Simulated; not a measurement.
# CH5InSi2: results and run times by method

CH5InSi2 has 9 atoms, and is taken here as neutral and with spin multiplicity 3, which need not be its ground state. A run at the PBE0/def2-TZVPD level (224 basis functions) took 19 s, on 2 threads of an Intel Xeon Platinum 8375C (Ice Lake).

Neighbour distances: In–Si 2.81 Å, Si–C 1.75 to 1.84 Å, Si–H 1.50 to 1.52 Å, C–H 1.10 Å. Single point, computed with an electronic-structure code. Settings: def2-TZVPD (224 functions); unrestricted; core potential. PBE0 took 19 s on 2 threads of an Intel Xeon Platinum 8375C (Ice Lake). Result: energy −809.87035 hartree.

Another geometry was used too. Neighbour distances: In–Si 2.77 Å, Si–C 1.80 to 1.83 Å, Si–H 1.47 to 1.54 Å, C–H 1.08 Å. Single point, run with an electronic-structure code. Settings: def2-SVP (101 functions); unrestricted; no search from other starts; core potential. r²SCAN-D4 took 5.1 s on 2 threads of an Intel Xeon Platinum 8375C (Ice Lake). Result: energy −809.90025 hartree.

The PBE0/def2-TZVPD run was launched with `dft run input.yaml --threads 2 --pin off --max-ram 4350MiB --events-out events.jsonl --progress --plain --runs-dir runs`.

Each time is the wall time of a single run on a host shared with other jobs, which makes it rough. The times of the program are those of a development build of December 2026. Unless noted, its times include a search for a lower state from other starts. Results belong to these settings; their convergence is not shown here.
